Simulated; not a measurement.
# What PBE and r²SCAN cost for RhCu3N4

The system is a crystal of composition RhCu3N4. A run at the r²SCAN level (8 atoms, 10×10×10 k mesh) needed 2.6 min, on 1 thread of an Arm Neoverse V1. Every run below took under ten minutes.

Cell: 8 atoms, space group Immm, edges of 5.837 Å, angles of 142.7°, 114.9° and 77.5°, 13.36 Å³ per atom. Single points with forces and stress, run with an electronic-structure code. Settings: a 10×10×10 k mesh; no spin polarisation. Each one ran with 1 thread of an Arm Neoverse V1.

| Method | Basis | Gap (eV) | Pressure (GPa) | Largest force (eV/Å) | Wall time | Notes |
| --- | --- | --- | --- | --- | --- | --- |
| PBE | PAW, 420 eV | none | 0.0 | 0.010 | 4.9 min | also bands on a path, DOS, Bader charges, populations and fields on a grid |
| r²SCAN | PAW, 500 eV | none | −3.7 | 0.343 | 2.6 min |  |

No cost ratio is given, since the runs differ in settings.

The r²SCAN run was launched with `dft run input.yaml --threads 1 --pin off --max-ram 2560MiB --backend cpu --events-out ev --progress --plain --runs-dir out`.

Each time is the wall time of a single run on a host shared with other jobs, which makes it rough. The times of the program are those of a development build of December 2026. Results belong to these settings; their convergence is not shown here.
